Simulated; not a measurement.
# HfSiH2: results and run times by method

HfSiH2 has 4 atoms, and is taken here with a charge of +1 and with spin multiplicity 6, which need not be its ground state. A run at the CCSDT(Q)/def2-TZVPP level (126 basis functions) finished in 55 s, on one NVIDIA H100 GPU and 2 threads of an AMD EPYC 7R13 (Zen 3).

Neighbour distances: Hf–Si 2.60 Å, Si–H 1.48 Å. Single points, run with an electronic-structure code. Settings: core potential.

| Method | Basis | Energy (hartree) | Correlation energy (hartree) | Wall time | Hardware | Notes |
| --- | --- | --- | --- | --- | --- | --- |
| PBE | def2-TZVPP (126 functions) | −338.07582 | – | 28 s | 1 × NVIDIA H100 + 2 threads, AMD EPYC 7R13 (Zen 3) | unrestricted |
| r²SCAN | def2-TZVPP (126 functions) | −338.21333 | – | 25 s | 1 × NVIDIA H100 + 2 threads, AMD EPYC 7R13 (Zen 3) | unrestricted |
| HF | def2-TZVPP (126 functions) | −337.17296 | – | 15 s | 1 thread, AMD EPYC 7R13 (Zen 3) | unrestricted |
| B3LYP | def2-TZVPP (126 functions) | −338.23916 | – | 17 s | 1 × NVIDIA H100 + 2 threads, AMD EPYC 7R13 (Zen 3) | unrestricted |
| PBE0 | def2-TZVPP (126 functions) | −338.07523 | – | 17 s | 1 × NVIDIA H100 + 2 threads, AMD EPYC 7R13 (Zen 3) | unrestricted |
| ωB97M-V | def2-TZVPP (126 functions) | −338.08570 | – | 32 s | 1 × NVIDIA H100 + 2 threads, AMD EPYC 7R13 (Zen 3) | unrestricted |
| B2PLYP | def2-TZVPP (126 functions) | −337.90423 | – | 20 s | 1 × NVIDIA H100 + 2 threads, AMD EPYC 7R13 (Zen 3) | 9 frozen orbitals; unrestricted |
| RPA@PBE | def2-TZVPP (126 functions) | −337.45834 | −0.32080 | 24 s | 1 × NVIDIA H100 + 2 threads, AMD EPYC 7R13 (Zen 3) | 9 frozen orbitals; unrestricted |
| SC-NEVPT2(9,11) | def2-SVP (60 functions) | −337.14831 | – | 2.1 min | 1 thread, Arm Neoverse V1 | frozen core; restricted open-shell |
| CCSD(T) | def2-TZVPP (126 functions) | −337.32420 | −0.15124 | 27 s | 1 × NVIDIA H100 + 2 threads, AMD EPYC 7R13 (Zen 3) | 9 frozen orbitals; unrestricted |
| CCSDT(Q) | def2-TZVPP (126 functions) | −337.32577 | −0.15281 | 55 s | 1 × NVIDIA H100 + 2 threads, AMD EPYC 7R13 (Zen 3) | 9 frozen orbitals; unrestricted |

No ratio to PBE/def2-TZVPP is drawn for the higher levels, because of different hardware or settings or searches for a lower state. CCSDT(Q)/def2-TZVPP lies 1.57 millihartree below CCSD(T)/def2-TZVPP. A busy host probably lengthened several of these runs.

The CCSDT(Q)/def2-TZVPP run was launched with `dft run in.yaml --threads 2 --pin off --events-out ev --progress --plain --max-ram 24576MiB --backend cuda --devices 0, --max-vram 18GiB`.

Times are wall-clock times, each measured once on a host shared with other jobs, which makes it rough. Other jobs may have used the GPU too. The times of the program are those of a development build of December 2026. Unless noted, its times include a search for a lower state from other starts. The results hold for the settings shown, and need not be converged.
